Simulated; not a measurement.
# CoSi12N16: results and run times by method

The system is a supercell of composition CoSi12N16 with a charge of +2 per cell. A run at the r²SCAN level (29 atoms, 1×1×1 shifted k mesh) finished in 14 s, on 8 threads of an AMD EPYC 7R43 (Zen 3).

Cell: 29 atoms, edges of 7.663, 7.663 and 5.852 Å, angles of 90°, 90° and 120°, 10.26 Å³ per atom. Single points with forces, run with an electronic-structure code. Settings: a 1×1×1 shifted k mesh; spin-polarised; total moment held. Each one ran with 8 threads of an AMD EPYC 7R43 (Zen 3).
- LDA (plane waves to 420 eV with PAW (an earlier set)): 3.7 s; gap 0.21 eV, largest force 0.185 eV/Å, net moment 1.00 μB
- PBE (plane waves to 550 eV with PAW (an earlier set)): 7.4 s; gap 0.63 eV, largest force 0.034 eV/Å, net moment 1.00 μB
- r²SCAN (plane waves to 500 eV with PAW (an earlier set)): 14 s; gap 1.07 eV, largest force 0.267 eV/Å, net moment 1.00 μB

No ratio to PBE is drawn for r²SCAN, since the runs differ in settings.

The r²SCAN run was launched with `dft run input.yaml --threads 8 --pin off --max-ram 18841MiB --backend cpu --events-out ev --progress --plain --runs-dir out`.

Each time is the wall time of a single run on a shared host, where other jobs can slow it. The program was a development build of December 2026, and later builds may differ in speed. With spin, its times can include a search for a lower state. Gaps lie between the cell's highest filled and lowest empty level on the k mesh. The 1×1×1 mesh is coarse, and a denser one would cost more. Some runs may not have reached the lowest state. Results belong to these settings; their convergence is not shown here.
